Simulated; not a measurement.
# How long does CCSD(T) take for C4HClN2S?

C4HClN2S (SMILES N#Cc1csc(Cl)n1) has 9 atoms, and is taken here as neutral and with spin multiplicity 1. A run at the CCSD(T)/def2-SVP level (125 basis functions) took 35 s, on 2 threads of an Intel Xeon at 2.7 GHz. Every run below took under a minute.

Neighbour distances include: C–Cl 1.70 Å, C–S 1.71 to 1.74 Å, C–N 1.16 to 1.37 Å, C–C 1.38 to 1.43 Å. Single points, computed with an electronic-structure code. Each one ran with 2 threads of an Intel Xeon at 2.7 GHz.

| Method | Basis | Energy (hartree) | Correlation energy (hartree) | Wall time | Notes |
| --- | --- | --- | --- | --- | --- |
| MP2 | def2-TZVPP (284 functions) | −1119.41956 | −1.35493 | 20 s | 16 frozen orbitals |
| CCSD(T) | def2-SVP (125 functions) | −1118.62718 | −1.16414 | 35 s | 16 frozen orbitals |

No cost ratio is given, since the runs differ in settings.

Another geometry was used too. Neighbour distances include: C–Cl 1.68 Å, C–S 1.71 to 1.77 Å, C–N 1.14 to 1.36 Å, C–C 1.37 to 1.41 Å. Single point, run with an electronic-structure code. Settings: def2-SVP (125 functions); no search from other starts. r²SCAN-D4 took 3.3 s on 2 threads of an Intel Xeon at 2.7 GHz. Result: energy −1120.22360 hartree, HOMO–LUMO gap 4.20 eV.

The CCSD(T)/def2-SVP run was launched with `dft run input.yaml --threads 2 --pin off --max-ram 5220MiB --events-out events.jsonl --progress --plain --runs-dir runs`.

Times are wall-clock times, each measured once on a shared host, where other jobs can slow it. The program was a development build of December 2026, and later builds may differ in speed. Unless noted, its times include a search for a lower state from other starts. The results hold for the settings shown, and need not be converged.
